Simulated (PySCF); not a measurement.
# SmH4O2 at 2 levels of theory: results, times and hardware

SmH4O2 has 7 atoms, and is taken here with a charge of +3 and with spin multiplicity 1. A run at the ωB97X level (81 basis functions) needed 5.1 s in PySCF, on 2 threads of an Intel Xeon Platinum 8488C (Sapphire Rapids), building on an earlier run.

Neighbour distances: Sm–O 2.27 Å, O–H 0.99 Å. Single points with forces, computed with PySCF 2.14.0. Settings: Sm lcecp-1-SVP with ECP51, O def2-SVP, H def2-SVP (81 functions); density fitting; 5 f electrons in the core, outside the multiplicity; started from an earlier run. Hardware for each run: 2 threads of an Intel Xeon Platinum 8488C (Sapphire Rapids).

| Method | Energy (hartree) | HOMO–LUMO gap (eV) | Wall time |
| --- | --- | --- | --- |
| TPSS | −186.29193 | 5.43 | 7.7 s |
| ωB97X | −186.24489 | 12.81 | 5.1 s |

No ratio is drawn from the two times, because of a start from an earlier run.

The ωB97X run was launched with `OMP_NUM_THREADS=2 python run.py`.

Times are wall-clock times, each measured once on a shared host, where other jobs can slow it. Results belong to these settings; their convergence is not shown here.
